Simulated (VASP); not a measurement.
# YIr2As2: results and run times by method

The system is a crystal of composition YIr2As2. A run at the r²SCAN level (5 atoms, 9×9×9 k mesh) finished in 5.8 min in VASP, with 1 MPI rank on an Intel Xeon. Every run below took under ten minutes.

Cell: 5 atoms, space group I4/mmm, edges of 6.355 Å, angles of 142.9°, 142.9° and 53.5°, 18.56 Å³ per atom. Single point with forces and stress, computed with VASP 6.6.1. Settings: plane waves to 520 eV with PAW (As, Ir, Y_sv); an 8×8×8 k mesh; no spin polarisation. PBE took 3.8 min with 1 MPI rank on an Intel Xeon Platinum 8488C (Sapphire Rapids). Result: no gap, pressure 0.4 GPa, largest force 0.061 eV/Å.

Another cell: 5 atoms, space group I4/mmm, edges of 4.071, 4.071 and 5.702 Å, angles of 69.1°, 69.1° and 90°, 16.32 Å³ per atom. Single point with forces and stress, run with VASP 6.6.1. Settings: plane waves to 550 eV with PAW (As, Ir, Y_sv); a 9×9×9 k mesh; no spin polarisation. r²SCAN took 5.8 min with 1 MPI rank on an Intel Xeon. Result: no gap, pressure 22.0 GPa, largest force 2.449 eV/Å.

The forces show that the atoms are well away from equilibrium. The time of r²SCAN includes a first step with PBE, which took 1.7 min.

Each step of the r²SCAN run was launched with `mpirun -np 1 vasp_std > vasp.out`.

Each time is the wall time of a single run on a shared host, where other jobs can slow it. The results hold for the settings shown, and need not be converged.
